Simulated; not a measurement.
Timings for C3H8GeO2: r²SCAN, CCSD(T) and more

C3H8GeO2 (SMILES C1[CH2][GeH2][O]CO1) has 14 atoms, and is taken here as neutral and with spin multiplicity 1. A run at the CCSD(T)/def2-SVP level (142 basis functions) finished in 30 s, on 4 threads of an Arm Neoverse V2.

Neighbour distances include: Ge–O 1.80 Å, Ge–C 1.96 Å, C–O 1.40 to 1.42 Å, C–C 1.53 Å. Single points, computed with an electronic-structure code. Each run used 4 threads of an Arm Neoverse V2.

Method   Basis                       Energy (hartree)  Correlation energy (hartree)  Wall time  Notes
MP2      def2-TZVPP (315 functions)  −2344.70180       −1.23773                      8.4 s      14 frozen orbitals
CCSD(T)  def2-SVP (142 functions)    −2343.97278       −1.08859                      30 s       14 frozen orbitals

No cost ratio is given, since the runs differ in settings.

Another geometry was used too. Neighbour distances include: Ge–O 1.77 Å, Ge–C 1.99 Å, C–O 1.39 to 1.41 Å, C–C 1.53 Å. Single point, run with an electronic-structure code. Settings: def2-SVP (142 functions); no search from other starts. r²SCAN-D4 took 1.9 s on 4 threads of an Arm Neoverse V2. Result: energy −2345.96550 hartree.

The CCSD(T)/def2-SVP run was launched with:
    dft run input.yaml --threads 4 --pin off --max-ram 7830MiB --events-out events.jsonl --progress --plain --runs-dir runs

Times are wall-clock times, each measured once on a shared host, where other jobs can slow it. The program was a development build of December 2026, and later builds may differ in speed. Unless noted, its times include a search for a lower state from other starts. The results hold for the settings shown, and need not be converged.
